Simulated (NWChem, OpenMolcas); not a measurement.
What B3LYP cost for FeO4

FeO4 (SMILES [O]=[Fe-2](=[O])(=[O])=[O]) has 5 atoms, and is taken here with a charge of −2 and with spin multiplicity 3, which need not be its ground state. A run at the B3LYP/def2-SVP level (87 basis functions) needed 2.6 min in NWChem, on 1 thread of an Intel Xeon 6975P-C (Granite Rapids).

Neighbour distances: Fe–O 1.70 to 1.71 Å. Single point with forces, computed with NWChem 7.3.0. Settings: def2-SVP (87 functions); unrestricted. B3LYP took 2.6 min on 1 thread of an Intel Xeon 6975P-C (Granite Rapids). Result: energy −1564.03823 hartree.

The highest filled level lies above zero in at least one run, where the extra charge is then held only by the finite basis.

The geometry is the same as above. Single point, run with OpenMolcas 26.06. Settings: ANO-R0 (35 functions); restricted open-shell; sfX2C. HF result: energy −1569.40423 hartree.

The B3LYP/def2-SVP run was launched with:
    nwchem sp.nw > sp.out

Times are wall-clock times, each measured once on a host shared with other jobs, which makes it rough. Results belong to these settings; their convergence is not shown here.
